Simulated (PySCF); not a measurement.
# C11H26P: results and run times by method

C11H26P (SMILES CCCCC[P+](CC)(CC)CC) has 38 atoms, and is taken here with a charge of +1 and with spin multiplicity 1. An NMR calculation at the PBE0/pcSseg-1 level (341 basis functions) needed 2.8 min in PySCF, on 1 thread of an Arm Neoverse V1.

Neighbour distances: C–P 1.81 Å, C–C 1.52 to 1.53 Å, C–H 1.10 Å. NMR calculations, run with PySCF 2.14.0 (with in-house routines). Settings: pcSseg-1 (341 functions); density fitting. Each run used 1 thread of an Arm Neoverse V1.

| Method | Mean C shielding (ppm) | Mean H shielding (ppm) | HOMO–LUMO gap (eV) | Wall time | Notes |
| --- | --- | --- | --- | --- | --- |
| CAM-B3LYP | 166.1 | 29.91 | 11.36 | 3.4 min |  |
| PBE0 | 167.9 | 29.84 | 9.03 | 2.8 min | also fields on a grid |

No cost ratio is given, since the runs differ in settings.

Each time is the wall time of a single run on a shared host, where other jobs can slow it. Results belong to these settings; their convergence is not shown here.
